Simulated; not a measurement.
# C3H9ClO3Zr at 11 levels of theory: results, times and hardware

C3H9ClO3Zr (SMILES CC[O][Zr]([OH])([Cl])[O]C) has 17 atoms, and is taken here as neutral and with spin multiplicity 1. A run at the CCSD(T)/def2-TZVPP level (410 basis functions) took 24 s, on one NVIDIA H100 GPU and 2 threads of an AMD EPYC 7R13 (Zen 3).

Neighbour distances include: Zr–Cl 2.39 Å, Zr–O 1.91 to 1.92 Å, C–O 1.39 to 1.40 Å, C–C 1.51 Å. Single points, computed with an electronic-structure code. Settings: core potential. Hardware for each run: one NVIDIA H100 GPU and 2 threads of an AMD EPYC 7R13 (Zen 3).

| Method | Basis | Energy (hartree) | Correlation energy (hartree) | HOMO–LUMO gap (eV) | Dipole (D) | Wall time | Notes |
| --- | --- | --- | --- | --- | --- | --- | --- |
| BLYP-D4 | def2-TZVPP (410 functions) | −853.00139 | – | 5.71 | – | 2.2 s |  |
| revPBE-D4 | def2-TZVPP (410 functions) | −852.97944 | – | 5.73 | – | 2.1 s |  |
| B97M-V | def2-TZVPP (410 functions) | −852.92993 | – | 6.28 | – | 4.7 s |  |
| r²SCAN-D4 | def2-TZVPP (410 functions) | −852.91902 | – | 6.24 | 3.98 | 3.9 s | also forces |
| HSE06-D4 | def2-TZVPP (410 functions) | −852.53301 | – | 7.20 | – | 2.3 s |  |
| LC-ωPBE | def2-TZVPP (410 functions) | −852.78823 | – | 12.32 | – | 2.5 s |  |
| PBE0-D4 | def2-TZVPP (410 functions) | −852.56009 | – | 7.94 | – | 2.3 s |  |
| B2PLYP | def2-TZVPP (410 functions) | −852.63596 | – | – | – | 2.9 s | 11 frozen orbitals |
| MP2 | def2-QZVPP (763 functions) | −851.88278 | −1.93877 | – | – | 4.6 s | 11 frozen orbitals |
| RPA@PBE | def2-TZVPP (410 functions) | −852.58898 | −2.79320 | – | – | 8.0 s | 11 frozen orbitals |
| CCSD(T) | def2-TZVPP (410 functions) | −851.80739 | −1.89688 | – | – | 24 s | 11 frozen orbitals |

No ratio to BLYP-D4/def2-TZVPP is drawn for the higher levels, because of different settings or a GPU on a shared host.

The CCSD(T)/def2-TZVPP run was launched with `dft run in.yaml --threads 2 --pin off --events-out ev --progress --plain --max-ram 22528MiB --backend cuda --devices 0, --max-vram 18GiB`.

Each time is the wall time of a single run on a shared host, where other jobs can slow it. Other jobs may have used the GPU too. The program was a development build of December 2026, and later builds may differ in speed. Unless noted, its times include a search for a lower state from other starts. Results belong to these settings; their convergence is not shown here.
